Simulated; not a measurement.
# Timings for MoH2ClF5: BLYP and B3LYP

MoH2ClF5 has 9 atoms, and is taken here as neutral and with spin multiplicity 1. A geometry optimisation at the B3LYP/def2-SVP level (129 basis functions) took 34 s, on 4 threads of an Arm Neoverse V2.

Neighbour distances at the start: Mo–Cl 2.30 Å, Mo–F 1.83 to 1.84 Å, H–H 0.72 Å. No bond of normal length joins MoClF5 and H2, which come within 2.26 Å. Geometry optimisation, run with an electronic-structure code. Settings: def2-SVP (129 functions); core potential. B3LYP took 34 s on 4 threads of an Arm Neoverse V2. Result: energy −1028.48405 hartree, dipole 1.16 D.

Neighbour distances at the start: Mo–Cl 2.30 Å, Mo–F 1.81 to 1.87 Å, H–H 0.72 Å. No bond of normal length joins MoClF5 and H2, which come within 2.13 Å. Geometry optimisation, computed with an electronic-structure code. Settings: def2-SVP (129 functions); core potential. BLYP-D4 took 13 s on 4 threads of an AMD EPYC 9R45 (Zen 5). Result: energy −1028.44833 hartree, dipole 1.05 D.

The B3LYP run was launched with `dft run input.yaml --threads 4 --pin off --max-ram 5120MiB --backend cpu --events-out ev --progress --plain --runs-dir out`.

Times are wall-clock times, each measured once on a shared host, where other jobs can slow it. The times of the program are those of a development build of December 2026. Unless noted, its times include a search for a lower state from other starts. The results hold for the settings shown, and need not be converged.
